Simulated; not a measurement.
# How long does PBE0 take for C13H10N2?

C13H10N2 has 25 atoms, and is taken here with a charge of −1 and with spin multiplicity 2. A run at the PBE0-D4/def2-SVP level (260 basis functions) finished in 23 s, on 4 threads of an Arm Neoverse V1.

Neighbour distances: C–N 1.16 to 1.17 Å, C–C 1.39 to 1.88 Å, C–H 1.09 to 1.10 Å. Single points, run with an electronic-structure code. Settings: def2-SVP (260 functions); unrestricted; no search from other starts. Each one ran with 4 threads of an Arm Neoverse V1.

| Method | Energy (hartree) | Wall time | Notes |
| --- | --- | --- | --- |
| PBE-D4 | −609.64498 | 12 s | started from an earlier run |
| PBE0-D4 | −609.68657 | 23 s |  |

No ratio is drawn from the two times, since the runs differ in settings. The highest filled level lies above zero in at least one run, where the extra charge is then held only by the finite basis.

The PBE0-D4 run was launched with `dft run in.yaml --threads 4 --pin off --events-out ev --progress --plain --max-ram 6963MiB`.

Each time is the wall time of a single run on a shared host, where other jobs can slow it. The times of the program are those of a development build of December 2026. Results belong to these settings; their convergence is not shown here.
